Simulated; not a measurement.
# What PBE and HSE06 cost for CaHf31O63

The system is a supercell of composition CaHf31O63. A run at the HSE06 level (95 atoms, 1×1×1 k mesh) needed 65 s, on one NVIDIA H100 GPU and 4 threads of an AMD EPYC 7R13 (Zen 3), building on an earlier run. Every run below took under five minutes.

Cell: 95 atoms, edges of 10.323, 10.425 and 10.705 Å, angles of 90°, 99.7° and 90°, 11.96 Å³ per atom. Single points with forces, computed with an electronic-structure code. Settings: no spin polarisation. Each run used one NVIDIA H100 GPU and 4 threads of an AMD EPYC 7R13 (Zen 3).
- PBE (plane waves to 420 eV with PAW (an earlier set); 2×2×2 shifted mesh; started from an earlier run; also populations and analysis of states): 26 s; gap 3.70 eV, largest force 0.043 eV/Å
- r²SCAN (plane waves to 500 eV with PAW (an earlier set); 1×1×1 mesh): 14 s; gap 3.96 eV, largest force 0.235 eV/Å
- HSE06 (plane waves to 420 eV with PAW (an earlier set); 1×1×1 mesh; started from an earlier run; also populations and analysis of states): 65 s; gap 5.05 eV, largest force 0.269 eV/Å

No ratio to PBE is drawn for r²SCAN or HSE06, since the runs differ in settings.

Times are wall-clock times, each measured once on a host shared with other jobs, which makes it rough. Other jobs may have used the GPU too. The program was a development build of December 2026, and later builds may differ in speed. Gaps lie between the cell's highest filled and lowest empty level on the k mesh. Results belong to these settings; their convergence is not shown here.
